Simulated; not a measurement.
# How long does r²SCAN take for CH9N2Si?

CH9N2Si (SMILES CN[SiH2][NH3+]) has 13 atoms, and is taken here with a charge of +1 and with spin multiplicity 1. A run at the r²SCAN-D4/def2-SVP level (105 basis functions) needed 1.2 s, on 2 threads of an Intel Xeon Platinum 8488C (Sapphire Rapids). Every run below took under ten seconds.

Neighbour distances include: Si–N 1.69 to 1.98 Å, C–N 1.46 Å, Si–H 1.45 Å, N–H 1.01 to 1.02 Å. Single points, computed with an electronic-structure code. Each one ran with 2 threads of an Intel Xeon Platinum 8488C (Sapphire Rapids).
- r²SCAN-D4 (def2-SVP, 105 functions; no search from other starts): 1.2 s; energy −441.99521 hartree, HOMO–LUMO gap 5.69 eV
- HF (STO-3G, 33 functions): 0.14 s; energy −435.62934 hartree

No ratio is drawn from the two times, since the runs differ in settings.

The r²SCAN-D4/def2-SVP run was launched with `dft run input.yaml --threads 2 --pin off --max-ram 4350MiB --events-out events.jsonl --progress --plain --runs-dir runs`.

Each time is the wall time of a single run on a shared host, where other jobs can slow it. The times of the program are those of a development build of December 2026. Unless noted, its times include a search for a lower state from other starts. The results hold for the settings shown, and need not be converged.
